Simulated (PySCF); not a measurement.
# The cost of calculations on C7H9O2P

C7H9O2P (SMILES C#CP(CC=C)C(=O)OC) has 19 atoms, and is taken here as neutral and with spin multiplicity 1. An NMR calculation at the PBE0/pcSseg-1 level (222 basis functions) finished in 40 s in PySCF, on 1 thread of an Arm Neoverse V1. Every run below took under five minutes.

Neighbour distances: C–P 1.77 to 1.87 Å, C–O 1.20 to 1.42 Å, C–C 1.22 to 1.49 Å, C–H 1.08 to 1.10 Å. NMR calculations, computed with PySCF 2.14.0 (with in-house routines). Settings: pcSseg-1 (222 functions); density fitting. Each run used 1 thread of an Arm Neoverse V1.

| Method | Mean C shielding (ppm) | Mean H shielding (ppm) | HOMO–LUMO gap (eV) | Wall time | Notes |
| --- | --- | --- | --- | --- | --- |
| KT2 | 86.1 | 27.09 | 4.46 | 60 s |  |
| PBE0 | 79.9 | 26.94 | 6.58 | 40 s | continuum solvent, methanol |

No ratio is drawn from the two times, since the runs differ in settings.

Each time is the wall time of a single run on a host shared with other jobs, which makes it rough. The results hold for the settings shown, and need not be converged.
